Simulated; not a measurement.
# How long does r²SCAN take for CH3LiN?

CH3LiN has 6 atoms, and is taken here as neutral and with spin multiplicity 2. A run at the r²SCAN-D4/def2-SVP level (52 basis functions) needed 2.3 s, on 1 thread of an Arm Neoverse V1.

Neighbour distances include: C–N 1.23 Å, Li–N 2.03 Å, Li–C 2.36 Å, N–H 1.01 Å. Single points, run with an electronic-structure code. Settings: unrestricted. Each one ran with 1 thread of an Arm Neoverse V1.

| Method | Basis | Energy (hartree) | Wall time | Notes |
| --- | --- | --- | --- | --- |
| r²SCAN-D4 | def2-SVP (52 functions) | −101.91437 | 2.3 s | no search from other starts |
| HF | STO-3G (18 functions) | −100.10601 | 0.10 s |  |

No cost ratio is given, since the runs differ in settings. ⟨S²⟩ of the unrestricted determinant reaches 0.94, against 0.75 for a pure spin state.

The r²SCAN-D4/def2-SVP run was launched with `dft run input.yaml --threads 1 --pin off --max-ram 2610MiB --events-out events.jsonl --progress --plain --runs-dir runs`.

Times are wall-clock times, each measured once on a host shared with other jobs, which makes it rough. The program was a development build of December 2026, and later builds may differ in speed. Unless noted, its times include a search for a lower state from other starts. The results hold for the settings shown, and need not be converged.
